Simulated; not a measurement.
# How long does CCSD(T) take for CH6FNOSi?

CH6FNOSi (SMILES NC(F)[SiH2]O) has 11 atoms, and is taken here as neutral and with spin multiplicity 1. A run at the CCSD(T)/def2-TZVPP level (250 basis functions) took 2.8 min, on 4 threads of an Arm Neoverse V1. Every run below took under five minutes.

Neighbour distances include: Si–O 1.65 Å, Si–C 1.90 Å, C–F 1.43 Å, C–N 1.40 Å. Single points, computed with an electronic-structure code. Each one ran with 4 threads of an Arm Neoverse V1.

| Method | Basis | Energy (hartree) | Correlation energy (hartree) | HOMO–LUMO gap (eV) | Dipole (D) | Wall time | Notes |
| --- | --- | --- | --- | --- | --- | --- | --- |
| PBE-D4 | def2-TZVPP (250 functions) | −560.75746 | – | 5.63 | 1.27 | 2.3 s | also forces |
| r²SCAN-D4 | def2-TZVPP (250 functions) | −561.03977 | – | 6.43 | 1.33 | 4.8 s | also forces |
| PBE0-D4 | def2-TZVPP (250 functions) | −560.79282 | – | 7.99 | – | 2.7 s |  |
| ωB97M-V | def2-TZVPP (250 functions) | −561.08610 | – | 11.96 | 1.35 | 10 s | also forces |
| ωB97X-V | def2-TZVPP (250 functions) | −561.06448 | – | 12.44 | – | 7.0 s |  |
| B2PLYP | def2-TZVPP (250 functions) | −560.89612 | – | – | – | 4.8 s | 9 frozen orbitals |
| MP2 | def2-QZVPP (478 functions) | −560.31562 | −1.07744 | – | – | 21 s | 9 frozen orbitals |
| CCSD(T) | def2-TZVPP (250 functions) | −560.28214 | −1.06586 | – | – | 2.8 min | 9 frozen orbitals |

With matching settings and hardware, r²SCAN-D4/def2-TZVPP took about 2.1 times as long as PBE-D4/def2-TZVPP, and ωB97M-V/def2-TZVPP about 4.4 times. No ratio to PBE-D4/def2-TZVPP is drawn for the other higher levels, since the runs differ in settings.

The CCSD(T)/def2-TZVPP run was launched with `dft run in.yaml --threads 4 --pin off --events-out ev --progress --plain --max-ram 10444MiB`.

Times are wall-clock times, each measured once on a shared host, where other jobs can slow it. The program was a development build of December 2026, and later builds may differ in speed. Unless noted, its times include a search for a lower state from other starts. The results hold for the settings shown, and need not be converged.
